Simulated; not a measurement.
# Timings for C2H8O2Si2: PBE, CCSD(T) and more

C2H8O2Si2 (SMILES C=C[SiH2][SiH](O)O) has 14 atoms, and is taken here as neutral and with spin multiplicity 1. A run at the CCSD(T)/def2-TZVPP level (320 basis functions) took 7.0 s, on one NVIDIA H100 GPU and 2 threads of an AMD EPYC 7R13 (Zen 3). Every run below took under ten seconds.

Neighbour distances include: Si–Si 2.35 Å, Si–O 1.65 Å, Si–C 1.87 Å, C–C 1.33 Å. Single points, run with an electronic-structure code. Each one ran with one NVIDIA H100 GPU and 2 threads of an AMD EPYC 7R13 (Zen 3).

| Method | Basis | Energy (hartree) | Correlation energy (hartree) | HOMO–LUMO gap (eV) | Dipole (D) | Wall time | Notes |
| --- | --- | --- | --- | --- | --- | --- | --- |
| PBE-D4 | def2-TZVPP (320 functions) | −810.08923 | – | 5.04 | 0.92 | 2.7 s | also forces |
| r²SCAN-D4 | def2-TZVPP (320 functions) | −810.47978 | – | 5.51 | 0.93 | 3.2 s | also forces |
| B3LYP-D4 | def2-TZVPP (320 functions) | −810.72174 | – | 6.85 | 0.86 | 3.1 s | also forces |
| PBE0-D4 | def2-TZVPP (320 functions) | −810.15711 | – | 7.25 | – | 2.6 s |  |
| ωB97X-V | def2-TZVPP (320 functions) | −810.48707 | – | 11.78 | – | 3.6 s |  |
| B2PLYP | def2-TZVPP (320 functions) | −810.24197 | – | – | – | 3.3 s | 14 frozen orbitals |
| MP2 | def2-QZVPP (608 functions) | −809.34509 | −1.12657 | – | – | 6.5 s | 14 frozen orbitals |
| CCSD(T) | def2-TZVPP (320 functions) | −809.33221 | −1.14278 | – | – | 7.0 s | 14 frozen orbitals |

No ratio to PBE-D4/def2-TZVPP is drawn for the higher levels, because of different settings or a GPU on a shared host.

The CCSD(T)/def2-TZVPP run was launched with `dft run in.yaml --threads 2 --pin off --events-out ev --progress --plain --max-ram 22528MiB --backend cuda --devices 0, --max-vram 18GiB`.

Each time is the wall time of a single run on a host shared with other jobs, which makes it rough. Other jobs may have used the GPU too. The program was a development build of December 2026, and later builds may differ in speed. Unless noted, its times include a search for a lower state from other starts. The results hold for the settings shown, and need not be converged.
